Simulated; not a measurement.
# How long does CCSD(T) take for C4H12GeS2?

C4H12GeS2 has 19 atoms, and is taken here as neutral and with spin multiplicity 1. A run at the CCSD(T)/def2-SVP level (184 basis functions) finished in 3.0 s, on one NVIDIA H100 GPU and 2 threads of an AMD EPYC 7R13 (Zen 3), building on an earlier run. Every run below took under ten seconds.

Neighbour distances: Ge–S 2.23 to 2.25 Å, Ge–C 1.95 to 1.96 Å, C–S 1.83 Å, C–H 1.10 Å. Single points, run with an electronic-structure code. Settings: no search from other starts. Each one ran with one NVIDIA H100 GPU and 2 threads of an AMD EPYC 7R13 (Zen 3).

| Method | Basis | Energy (hartree) | Correlation energy (hartree) | HOMO–LUMO gap (eV) | Wall time | Notes |
| --- | --- | --- | --- | --- | --- | --- |
| BLYP-D4 | def2-TZVP (318 functions) | −3033.17109 | – | 4.71 | 2.0 s | started from an earlier run |
| PBE-D4 | def2-TZVP (318 functions) | −3032.31966 | – | 4.79 | 1.7 s | started from an earlier run |
| r²SCAN-D4 | def2-TZVP (318 functions) | −3033.03254 | – | 5.35 | 2.1 s | started from an earlier run |
| HF | 6-31G (113 functions) | −3028.44440 | – | 13.59 | 1.3 s |  |
| B3LYP-D4 | 6-31G (113 functions) | −3032.74665 | – | 6.69 | 1.7 s |  |
| PBE0-D4 | def2-TZVP (318 functions) | −3032.47000 | – | 6.89 | 2.0 s | started from an earlier run |
| PBE-QIDH | def2-TZVP (318 functions) | −3031.92473 | – | – | 2.8 s | 23 frozen orbitals; started from an earlier run |
| MP2 | def2-TZVP (318 functions) | −3030.32179 | −1.28776 | – | 2.0 s | 23 frozen orbitals; started from an earlier run |
| RPA@PBE | def2-TZVP (318 functions) | −3031.07696 | −2.13473 | – | 3.0 s | 23 frozen orbitals; started from an earlier run |
| CCSD(T) | def2-SVP (184 functions) | −3029.51234 | −1.19347 | – | 3.0 s | 23 frozen orbitals; started from an earlier run |

No ratio to PBE-D4/def2-TZVP is drawn for the higher levels, because of different settings or a start from an earlier run.

The CCSD(T)/def2-SVP run was launched with `dft run in.yaml --threads 2 --pin off --events-out ev --progress --plain --max-ram 31744MiB --backend cuda --devices 0, --max-vram 18GiB`.

Each time is the wall time of a single run on a shared host, where other jobs can slow it. Other jobs may have used the GPU too. The program was a development build of December 2026, and later builds may differ in speed. Results belong to these settings; their convergence is not shown here.
